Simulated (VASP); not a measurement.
# K3Na: results and run times by method

The system is a crystal of composition K3Na. A relaxation of cell and atoms at the r²SCAN-D4 level (4 atoms, 5×5×5 k mesh) finished in 11 min in VASP, with 1 MPI rank on an Intel Xeon.

Starting cell: 4 atoms, space group Fm-3m, edges of 7.174 Å, angles of 60°, 65.27 Å³ per atom. Relaxations of cell and atoms, run with VASP 6.6.1. Settings: plane waves to 600 eV with PAW (K_sv, Na_pv); a 5×5×5 k mesh; no spin polarisation. Each one ran with 1 MPI rank on an Intel Xeon.
- LDA: 3.3 min; relaxed volume 54.74 Å³/atom, no gap
- PBEsol-D3(BJ): 3.6 min; relaxed volume 55.56 Å³/atom, no gap
- r²SCAN-D4: 11 min; relaxed volume 63.83 Å³/atom, no gap

No ratio to LDA is drawn for r²SCAN-D4, because of possibly different numbers of steps. The cell relaxes to 63.83 Å³ per atom with r²SCAN-D4, against 54.74 with LDA. The time of r²SCAN-D4 includes a first step with PBE, which took 50 s.

Each step of the r²SCAN-D4 run was launched with `mpirun -np 1 vasp_std > vasp.out`.

Each time is the wall time of a single run on a host shared with other jobs, which makes it rough. The results hold for the settings shown, and need not be converged.
